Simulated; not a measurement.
# Timings for C4H9FO2Si: HF and r²SCAN

C4H9FO2Si (SMILES FCC1CCO[SiH2]O1) has 17 atoms, and is taken here as neutral and with spin multiplicity 1. A run at the r²SCAN-D4/def2-SVP level (161 basis functions) finished in 2.1 s, on 4 threads of an Arm Neoverse V2. Every run below took under ten seconds.

Neighbour distances include: Si–O 1.63 to 1.64 Å, C–F 1.37 Å, C–O 1.40 Å, C–C 1.52 to 1.53 Å. Single points, run with an electronic-structure code. Hardware for each run: 4 threads of an Arm Neoverse V2.

| Method | Basis | Energy (hartree) | Wall time | Notes |
| --- | --- | --- | --- | --- |
| r²SCAN-D4 | def2-SVP (161 functions) | −697.04387 | 2.1 s | no search from other starts |
| HF | STO-3G (53 functions) | −686.25019 | 0.20 s |  |

No ratio is drawn from the two times, since the runs differ in settings.

The r²SCAN-D4/def2-SVP run was launched with `dft run input.yaml --threads 4 --pin off --max-ram 7830MiB --events-out events.jsonl --progress --plain --runs-dir runs`.

Times are wall-clock times, each measured once on a shared host, where other jobs can slow it. The times of the program are those of a development build of December 2026. Unless noted, its times include a search for a lower state from other starts. Results belong to these settings; their convergence is not shown here.
